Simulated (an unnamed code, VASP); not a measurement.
# How long does r²SCAN take for Rb3Mg?

The system is a crystal of composition Rb3Mg. A relaxation of cell and atoms at the r²SCAN level (4 atoms, 5×5×5 k mesh) took 13 min in VASP, with 1 MPI rank on an AMD EPYC 9R45 (Zen 5).

Starting cell: 4 atoms, space group Fm-3m, edges of 7.183 Å, angles of 60°, 65.50 Å³ per atom. Relaxations of cell and atoms, run with VASP 6.6.1. Settings: plane waves to 600 eV with PAW (Mg, Rb_sv); a 5×5×5 k mesh; no spin polarisation. Hardware for each run: 1 MPI rank on an AMD EPYC 9R45 (Zen 5).

| Method | Relaxed volume (Å³/atom) | Gap (eV) | Wall time |
| --- | --- | --- | --- |
| revTPSS | 64.60 | none | 15 min |
| r²SCAN | 63.38 | none | 13 min |

No cost ratio is given, since the runs differ in settings.

The starting cell is the same as at the start above. Relaxation of cell and atoms, computed with the unnamed code. Further output: fields on a grid. Settings: plane waves to 420 eV with PAW; an 8×8×8 k mesh; no spin polarisation. PBE result: relaxed volume 64.27 Å³/atom, no gap.

The r²SCAN run was launched with `mpirun -np 1 vasp_std > vasp.out`.

Each time is the wall time of a single run on a shared host, where other jobs can slow it. The unnamed code was a development build of December 2026. The results hold for the settings shown, and need not be converged.
